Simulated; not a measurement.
The cost of calculations on C2H6S2W

C2H6S2W (SMILES [CH3][W]([CH3])(=[S])=[S]) has 11 atoms, and is taken here as neutral and with spin multiplicity 3, which need not be its ground state. A run at the CCSD(T)/def2-SVP level (126 basis functions) took 4.4 min, on 2 threads of an Intel Xeon at 2.5 GHz (Skylake/Cascade Lake).

Neighbour distances: W–S 2.21 Å, W–C 2.10 Å, C–H 1.10 to 1.11 Å. Single points, run with an electronic-structure code. Settings: unrestricted; core potential. Each run used 2 threads of an Intel Xeon at 2.5 GHz (Skylake/Cascade Lake).

Method   Basis                       Energy (hartree)  Correlation energy (hartree)  Dipole (D)  Wall time  Notes
PBE0     def2-SVPD (177 functions)   −942.63176        –                             2.35        88 s       also forces
MP2      def2-TZVPP (286 functions)  −941.91263        −1.15915                      –           4.4 min    12 frozen orbitals
CCSD(T)  def2-SVP (126 functions)    −941.31533        −0.95166                      –           4.4 min    12 frozen orbitals

No ratio to PBE0/def2-SVPD is drawn for MP2/def2-TZVPP or CCSD(T)/def2-SVP, since the runs differ in settings.

Another geometry was used too. Neighbour distances: W–S 2.14 Å, W–C 2.11 Å, C–H 1.10 to 1.11 Å. Single points, computed with an electronic-structure code. Settings: def2-TZVP (212 functions); unrestricted; no search from other starts; core potential; started from an earlier run. Each run used 4 threads of an Arm Neoverse V1.

Method     Energy (hartree)  Wall time
PBE-D4     −942.99301        6.5 s
r²SCAN-D4  −943.32972        16 s

No cost ratio is given, because of a start from an earlier run.

The CCSD(T)/def2-SVP run was launched with:
    dft run input.yaml --threads 2 --pin off --max-ram 4350MiB --events-out events.jsonl --progress --plain --runs-dir runs

Each time is the wall time of a single run on a shared host, where other jobs can slow it. The program was a development build of December 2026, and later builds may differ in speed. Unless noted, its times include a search for a lower state from other starts. Results belong to these settings; their convergence is not shown here.
